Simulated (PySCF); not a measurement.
C6H11F3Ge at 2 levels of theory: results, times and hardware

C6H11F3Ge (SMILES FC(F)(F)C1CC[CH2][GeH2][CH2]1) has 21 atoms, and is taken here as neutral and with spin multiplicity 1. An NMR calculation at the PBE0/pcSseg-1 level (249 basis functions) finished in 67 s in PySCF, on 1 thread of an Arm Neoverse V2.

Neighbour distances include: Ge–C 1.96 to 1.97 Å, C–F 1.34 Å, C–C 1.52 to 1.54 Å, Ge–H 1.54 Å. NMR calculations, computed with PySCF 2.14.0 (with in-house routines). Settings: pcSseg-1 (249 functions); density fitting. Each run used 1 thread of an Arm Neoverse V2.

Method  Mean C shielding (ppm)  Mean H shielding (ppm)  HOMO–LUMO gap (eV)  Wall time  Notes
PBE0    144.0                   29.36                   8.82                67 s       also field gradients and fields on a grid
WP04    128.5                   29.77                   8.45                51 s

No cost ratio is given, since the runs differ in settings.

Each time is the wall time of a single run on a shared host, where other jobs can slow it. The results hold for the settings shown, and need not be converged.
